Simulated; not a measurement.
Timings for C3H7: PBE, CCSD(T) and more

C3H7 has 10 atoms, and is taken here as neutral and with spin multiplicity 2. A run at the CCSD(T)/def2-TZVPP level (191 basis functions) took 84 s, on 4 threads of a virtual AMD Turin. Every run below took under five minutes.

Neighbour distances: C–C 1.30 Å, C–H 1.08 to 1.09 Å. No bond of normal length joins CH4 and C2H3, which come within 2.73 Å. The geometry need not be a minimum. Single points, computed with an electronic-structure code. Settings: unrestricted. Each one ran with 4 threads of a virtual AMD Turin.

Method     Basis                       Energy (hartree)  Correlation energy (hartree)  Wall time  Notes
BLYP-D4    def2-TZVPP (191 functions)  −118.40628        –                             1.8 s
PBE-D4     def2-TZVPP (191 functions)  −118.28910        –                             2.2 s
B97M-V     def2-TZVPP (191 functions)  −118.46361        –                             4.5 s
r²SCAN-D4  def2-TZVPP (191 functions)  −118.38604        –                             2.8 s
HF         STO-3G (22 functions)       −116.15819        –                             0.30 s
B3LYP-D4   def2-TZVPP (191 functions)  −118.48250        –                             2.1 s
PBE0-D4    def2-TZVPP (191 functions)  −118.30945        –                             2.4 s
ωB97M-V    def2-TZVPP (191 functions)  −118.37976        –                             5.5 s
PBE-QIDH   def2-TZVPP (191 functions)  −118.28575        –                             3.6 s      3 frozen orbitals
MP2        def2-QZVPP (381 functions)  −118.15686        −0.51537                      9.5 s      3 frozen orbitals
RPA@PBE    def2-TZVPP (191 functions)  −118.48442        −0.88067                      3.3 s      3 frozen orbitals
CCSD(T)    def2-TZVPP (191 functions)  −118.19317        −0.55746                      84 s       3 frozen orbitals

No ratio to PBE-D4/def2-TZVPP is drawn for the higher levels, because of different settings or searches for a lower state. ⟨S²⟩ of the unrestricted determinant reaches 1.11, against 0.75 for a pure spin state.

The CCSD(T)/def2-TZVPP run was launched with:
    dft run in.yaml --threads 4 --pin off --events-out ev --progress --plain --max-ram 9574MiB

Each time is the wall time of a single run on a host shared with other jobs, which makes it rough. The program was a development build of December 2026, and later builds may differ in speed. Unless noted, its times include a search for a lower state from other starts. The results hold for the settings shown, and need not be converged.
